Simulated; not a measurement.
# How long does r²SCAN take for MgO4?

The system is a crystal of composition MgO4. A run at the r²SCAN level (5 atoms, 12×12×12 k mesh) needed 25 s, on 1 thread of an Arm Neoverse V1. Every run below took under a minute.

Cell: 5 atoms, space group I4/mmm, edges of 4.555 Å, angles of 132.2°, 132.2° and 69.9°, 10.17 Å³ per atom. Single points with forces and stress, computed with an electronic-structure code. Settings: a 12×12×12 k mesh; no spin polarisation. Each run used 1 thread of an Arm Neoverse V1.
- PBE (plane waves to 420 eV with PAW; also bands on a path, DOS, Bader charges and populations): 57 s; no gap, pressure 0.0 GPa, largest force 0.002 eV/Å
- r²SCAN (plane waves to 500 eV with PAW): 25 s; no gap, pressure −5.0 GPa, largest force 0.346 eV/Å

No cost ratio is given, since the runs differ in settings.

The r²SCAN run was launched with `dft run input.yaml --threads 1 --pin off --max-ram 2560MiB --backend cpu --events-out ev --progress --plain --runs-dir out`.

Each time is the wall time of a single run on a host shared with other jobs, which makes it rough. The program was a development build of December 2026, and later builds may differ in speed. The results hold for the settings shown, and need not be converged.
